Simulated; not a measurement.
# What HF and r²SCAN cost for CH3AlFSi

CH3AlFSi has 7 atoms, and is taken here with a charge of +1 and with spin multiplicity 1. A run at the r²SCAN-D4/def2-SVP level (79 basis functions) took 1.1 s, on 1 thread of an Intel Xeon 6975P-C (Granite Rapids). Every run below took under ten seconds.

Neighbour distances: Al–F 1.70 Å, Si–C 1.74 Å, Si–H 1.44 Å, C–H 1.08 Å. No bond of normal length joins CH3Si and AlF, which come within 2.29 Å. Single points, run with an electronic-structure code. Each one ran with 1 thread of an Intel Xeon 6975P-C (Granite Rapids).

| Method | Basis | Energy (hartree) | HOMO–LUMO gap (eV) | Wall time | Notes |
| --- | --- | --- | --- | --- | --- |
| r²SCAN-D4 | def2-SVP (79 functions) | −670.96316 | 2.76 | 1.1 s | no search from other starts |
| HF | STO-3G (31 functions) | −661.52742 | – | 0.12 s |  |

No ratio is drawn from the two times, since the runs differ in settings.

The r²SCAN-D4/def2-SVP run was launched with `dft run input.yaml --threads 1 --pin off --max-ram 2610MiB --events-out events.jsonl --progress --plain --runs-dir runs`.

Times are wall-clock times, each measured once on a host shared with other jobs, which makes it rough. The times of the program are those of a development build of December 2026. Unless noted, its times include a search for a lower state from other starts. Results belong to these settings; their convergence is not shown here.
